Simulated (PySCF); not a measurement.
# How long does PBE0 take for C3H5SSe?

C3H5SSe (SMILES [CH2]C(=S)C[SeH]) has 10 atoms, and is taken here as neutral and with spin multiplicity 2. A run at the PBE0/def2-SVP level (117 basis functions) needed 95 s in PySCF, on 1 thread of an Intel Xeon Platinum 8488C (Sapphire Rapids). Every run below took under five minutes.

Neighbour distances include: C–Se 1.98 Å, C–S 1.72 Å, C–C 1.34 to 1.49 Å, Se–H 1.45 Å. Single points with forces, computed with PySCF 2.14.0. Settings: unrestricted. Each one ran with 1 thread of an Intel Xeon Platinum 8488C (Sapphire Rapids).

| Method | Basis | Energy (hartree) | Dipole (D) | Wall time | Notes |
| --- | --- | --- | --- | --- | --- |
| BP86 | def2-SVP (117 functions) | −2916.81795 | 2.52 | 82 s |  |
| PBE | def2-SVPD (168 functions) | −2915.83229 | 2.63 | 2.3 min |  |
| HF | def2-SVP (117 functions) | −2913.33802 | 2.45 | 19 s |  |
| B3LYP | 6-31G* (109 functions) | −2916.75218 | 2.87 | 89 s | Cartesian functions |
| PBE0 | def2-SVP (117 functions) | −2915.94137 | 2.56 | 95 s |  |

With matching settings and hardware, PBE0/def2-SVP took about 1.2 times as long as BP86/def2-SVP. No ratio to BP86/def2-SVP is drawn for B3LYP/6-31G*, since the runs differ in settings. ⟨S²⟩ of the unrestricted determinant reaches 0.96, against 0.75 for a pure spin state.

The PBE0/def2-SVP run was launched with `OMP_NUM_THREADS=1 python job.py`.

Each time is the wall time of a single run on a shared host, where other jobs can slow it. Results belong to these settings; their convergence is not shown here.
